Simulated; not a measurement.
# The cost of calculations on C4H4F3N

C4H4F3N (SMILES C#CC(N)C(F)(F)F) has 12 atoms, and is taken here as neutral and with spin multiplicity 1. A run at the CCSD(T)/def2-SVP level (132 basis functions) needed 55 s, on 2 threads of an Arm Neoverse V2.

Neighbour distances include: C–F 1.34 to 1.35 Å, C–N 1.45 Å, C–C 1.21 to 1.54 Å, N–H 1.02 Å. Single points, run with an electronic-structure code. Each one ran with 2 threads of an Arm Neoverse V2.

| Method | Basis | Energy (hartree) | Correlation energy (hartree) | Wall time | Notes |
| --- | --- | --- | --- | --- | --- |
| MP2 | def2-TZVPP (304 functions) | −508.29812 | −1.57723 | 14 s | 8 frozen orbitals |
| CCSD(T) | def2-SVP (132 functions) | −507.41716 | −1.30816 | 55 s | 8 frozen orbitals |

No cost ratio is given, since the runs differ in settings.

Another geometry was used too. Neighbour distances include: C–F 1.34 to 1.35 Å, C–N 1.44 Å, C–C 1.20 to 1.55 Å, N–H 1.01 Å. Single point, run with an electronic-structure code. Settings: def2-SVP (132 functions); no search from other starts. r²SCAN-D4 took 3.3 s on 2 threads of an Arm Neoverse V2. Result: energy −508.41362 hartree, HOMO–LUMO gap 6.26 eV.

The CCSD(T)/def2-SVP run was launched with `dft run input.yaml --threads 2 --pin off --max-ram 5220MiB --events-out events.jsonl --progress --plain --runs-dir runs`.

Times are wall-clock times, each measured once on a shared host, where other jobs can slow it. The times of the program are those of a development build of December 2026. Unless noted, its times include a search for a lower state from other starts. Results belong to these settings; their convergence is not shown here.
